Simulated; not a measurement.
# What HF and r²SCAN cost for CFOSi

CFOSi (SMILES O=[Si]=[C+]F) has 4 atoms, and is taken here with a charge of +1 and with spin multiplicity 1. A run at the r²SCAN-D4/def2-SVP level (60 basis functions) took 1.6 s, on 1 thread of an AMD EPYC 7R43 (Zen 3). Every run below took under ten seconds.

Neighbour distances: Si–O 1.48 Å, Si–C 1.87 Å, C–F 1.25 Å. Single points, computed with an electronic-structure code. Hardware for each run: 1 thread of an AMD EPYC 7R43 (Zen 3).
- r²SCAN-D4 (def2-SVP, 60 functions; no search from other starts): 1.6 s; energy −501.76358 hartree, HOMO–LUMO gap 0.86 eV
- HF (STO-3G, 24 functions): 0.30 s; energy −494.46929 hartree

No cost ratio is given, since the runs differ in settings.

The r²SCAN-D4/def2-SVP run was launched with `dft run input.yaml --threads 1 --pin off --max-ram 2610MiB --events-out events.jsonl --progress --plain --runs-dir runs`.

Each time is the wall time of a single run on a host shared with other jobs, which makes it rough. The program was a development build of December 2026, and later builds may differ in speed. Unless noted, its times include a search for a lower state from other starts. The results hold for the settings shown, and need not be converged.
